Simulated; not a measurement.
# Timings for W2Si: PBE, CCSD(T) and more

W2Si has 3 atoms, and is taken here with a charge of −1 and with spin multiplicity 2. A run at the CCSD(T)/def2-TZVPD level (129 basis functions) took 22 s, on 4 threads of an Intel Xeon 6975P-C (Granite Rapids), building on an earlier run.

Neighbour distances: W–W 2.08 Å, W–Si 2.39 Å. Single points, computed with an electronic-structure code. Settings: def2-TZVPD (129 functions); unrestricted; core potential. Each run used 4 threads of an Intel Xeon 6975P-C (Granite Rapids).

| Method | Energy (hartree) | Correlation energy (hartree) | Wall time | Notes |
| --- | --- | --- | --- | --- |
| PBE-D4 | −423.56690 | – | 1.6 s | no search from other starts; started from an earlier run |
| r²SCAN-D4 | −423.63851 | – | 9.0 s | no search from other starts; started from an earlier run |
| PBE0-D4 | −423.44562 | – | 13 s |  |
| CCSD(T) | −422.45023 | −0.88720 | 22 s | 5 frozen orbitals; no search from other starts; started from an earlier run |

No ratio to PBE-D4 is drawn for r²SCAN-D4, PBE0-D4 or CCSD(T), because of different settings or a start from an earlier run. The highest filled level lies above zero in at least one run, where the extra charge is then held only by the finite basis. ⟨S²⟩ of the unrestricted determinant reaches 3.71, against 0.75 for a pure spin state. The T1 diagnostic reaches 0.095, so coupled cluster is less dependable here than usual.

The CCSD(T) run was launched with `dft run in.yaml --threads 4 --pin off --events-out ev --progress --plain --max-ram 3916MiB`.

Times are wall-clock times, each measured once on a host shared with other jobs, which makes it rough. The times of the program are those of a development build of December 2026. Unless noted, its times include a search for a lower state from other starts. The results hold for the settings shown, and need not be converged.
